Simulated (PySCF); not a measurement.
# How long does PBE0 take for C6H8?

C6H8 (SMILES C=CC=CC=C) has 14 atoms, and is taken here as neutral and with spin multiplicity 1. An NMR calculation at the PBE0/pcSseg-1 level (142 basis functions) needed 22 s in PySCF, on 1 thread of an Arm Neoverse N1. Every run below took under five minutes.

Neighbour distances: C–C 1.34 to 1.45 Å, C–H 1.09 to 1.10 Å. NMR calculations, computed with PySCF 2.14.0 (with in-house routines). Settings: density fitting. Hardware for each run: 1 thread of an Arm Neoverse N1.
- KT3 (pcSseg-2, 328 functions): 86 s; mean C shielding 51.6 ppm, mean H shielding 25.56 ppm, HOMO–LUMO gap 3.08 eV
- PBE0 (pcSseg-1, 142 functions; also field gradients and fields on a grid): 22 s; mean C shielding 46.6 ppm, mean H shielding 25.36 ppm, HOMO–LUMO gap 4.80 eV

No cost ratio is given, since the runs differ in settings.

Each time is the wall time of a single run on a shared host, where other jobs can slow it. The results hold for the settings shown, and need not be converged.
